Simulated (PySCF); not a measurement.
# How long does PBE0 take for C6H14N2Si2?

C6H14N2Si2 (SMILES C[SiH]([SiH2]N)C1CC(C#N)C1) has 24 atoms, and is taken here as neutral and with spin multiplicity 1. An NMR calculation at the PBE0/pcSseg-1 level (254 basis functions) needed 49 s in PySCF, on 1 thread of an Arm Neoverse V2.

Neighbour distances include: Si–Si 2.35 Å, Si–N 1.75 Å, Si–C 1.88 to 1.90 Å, C–N 1.16 Å. NMR calculations, run with PySCF 2.14.0 (with in-house routines). Settings: pcSseg-1 (254 functions); density fitting. Each run used 1 thread of an Arm Neoverse V2.

| Method | Mean C shielding (ppm) | Mean H shielding (ppm) | HOMO–LUMO gap (eV) | Wall time | Notes |
| --- | --- | --- | --- | --- | --- |
| PBE0 | 147.2 | 29.11 | 7.23 | 49 s | continuum solvent, water |
| ωB97X-D | 148.4 | 29.42 | 10.79 | 64 s |  |

No cost ratio is given, since the runs differ in settings.

Each time is the wall time of a single run on a host shared with other jobs, which makes it rough. The results hold for the settings shown, and need not be converged.
